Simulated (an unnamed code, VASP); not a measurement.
# The cost of calculations on MgAg2GeS4

The system is a crystal of composition MgAg2GeS4. A relaxation of cell and atoms at the r²SCAN+rVV10 level (8 atoms, 6×6×6 k mesh) finished in 2.1 min in the unnamed code, on 4 threads of an Intel Xeon at 2.7 GHz.

Starting cell: 8 atoms, space group I-42m, edges of 6.906 Å, angles of 132.7°, 132.7° and 69.1°, 21.82 Å³ per atom. Relaxation of cell and atoms, run with the unnamed code. Further output: fields on a grid. Settings: plane waves to 500 eV with PAW; a 6×6×6 k mesh; no spin polarisation. r²SCAN+rVV10 took 2.1 min on 4 threads of an Intel Xeon at 2.7 GHz. Result: relaxed volume 22.08 Å³/atom, gap 1.29 eV.

Starting cell: 8 atoms, space group I-42m, edges of 6.666 Å, angles of 131.8°, 131.8° and 70.5°, 20.16 Å³ per atom. Relaxation of cell and atoms, computed with VASP 6.6.1. Settings: plane waves to 600 eV with PAW (Ag, Ge_d, Mg, S); a 6×6×6 k mesh; no spin polarisation; PBEsol. Result: relaxed volume 21.80 Å³/atom, gap 0.79 eV.

The r²SCAN+rVV10 run was launched with `dft run input.yaml --threads 4 --pin off --max-ram 4608MiB --backend cpu --events-out ev --progress --plain --runs-dir out`.

Times are wall-clock times, each measured once on a host shared with other jobs, which makes it rough. The unnamed code was a development build of December 2026, and later builds may differ in speed. Gaps are read on the k mesh, which can miss the band edges. The results hold for the settings shown, and need not be converged.
